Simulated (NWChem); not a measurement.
# What HF and PBE0 cost for BSiNH6

BSiNH6 (SMILES [BH2-]N[SiH3]) has 9 atoms, and is taken here with a charge of −1 and with spin multiplicity 2. A run at the PBE0/def2-SVP level (76 basis functions) needed 47 s in NWChem, on 1 thread of an Intel Xeon 6975P-C (Granite Rapids).

Neighbour distances include: Si–N 1.80 Å, B–N 1.39 Å, Si–H 1.49 to 1.57 Å, N–H 1.01 Å. Single points with forces, run with NWChem 7.3.0. Settings: def2-SVP (76 functions); unrestricted. Hardware for each run: 1 thread of an Intel Xeon 6975P-C (Granite Rapids).

| Method | Energy (hartree) | Wall time |
| --- | --- | --- |
| HF | −371.36339 | 12 s |
| PBE0 | −372.30405 | 47 s |

No cost ratio is given, since the runs differ in settings. The highest filled level lies above zero in at least one run, where the extra charge is then held only by the finite basis.

The PBE0 run was launched with `nwchem mymol.nw > mymol.out`.

Each time is the wall time of a single run on a host shared with other jobs, which makes it rough. The results hold for the settings shown, and need not be converged.
